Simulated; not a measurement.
VIr3 at 2 levels of theory: results, times and hardware

The system is a crystal of composition VIr3. A relaxation of cell and atoms at the r²SCAN level (8 atoms, 4×4×4 k mesh) took 3.2 min, on 1 thread of an Arm Neoverse V2. Every run below took under five minutes.

Starting cell: 8 atoms, space group Pm-3n, edges of 4.834 Å, angles of 90°, 14.12 Å³ per atom. Relaxations of cell and atoms, run with an electronic-structure code. Settings: a 4×4×4 k mesh. Each run used 1 thread of an Arm Neoverse V2.

Method  Basis        Relaxed volume (Å³/atom)  Gap (eV)  Net moment (μB)  Wall time  Notes
PBE     PAW, 420 eV  14.72                     none      –                26 s       no spin polarisation
r²SCAN  PAW, 500 eV  14.45                     none      2.78             3.2 min    spin-polarised; also populations

No cost ratio is given, since the runs differ in settings.

The r²SCAN run was launched with:
    dft run input.yaml --threads 1 --pin off --max-ram 3072MiB --backend cpu --events-out ev --progress --plain --runs-dir out

Each time is the wall time of a single run on a shared host, where other jobs can slow it. The program was a development build of December 2026, and later builds may differ in speed. Some runs may not have reached the lowest state. Results belong to these settings; their convergence is not shown here.
